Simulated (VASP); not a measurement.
# The cost of calculations on CmSi

The system is a crystal of composition CmSi. A run at the HSE06 level (2 atoms, 6×6×6 k mesh) finished in 20 min in VASP, with 4 MPI ranks on an Intel Xeon Platinum 8488C (Sapphire Rapids).

Cell: 2 atoms, space group Pm-3m, edges of 3.597 Å, angles of 90°, 23.28 Å³ per atom. Single points, computed with VASP 6.6.1.
- PBE+U (plane waves to 520 eV with PAW (Cm, Si); 8×8×8 mesh; U = 4 eV on Cm; no spin polarisation): 28 s with 1 MPI rank on an Intel Xeon 6975P-C (Granite Rapids); no gap, pressure −6.9 GPa
- HSE06 (plane waves to 400 eV with PAW (Cm, Si); 6×6×6 mesh; spin-polarised; also populations): 20 min with 4 MPI ranks on an Intel Xeon Platinum 8488C (Sapphire Rapids); no gap, pressure −1.7 GPa, net moment 7.23 μB

No ratio is drawn from the two times, since the runs differ in hardware and settings. The time of HSE06 includes a first step with PBE, which took 15 s.

Each step of the HSE06 run was launched with `mpirun -np 4 vasp_std > vasp.out`.

Each time is the wall time of a single run on a host shared with other jobs, which makes it rough. Some runs may not have reached the lowest state. The results hold for the settings shown, and need not be converged.
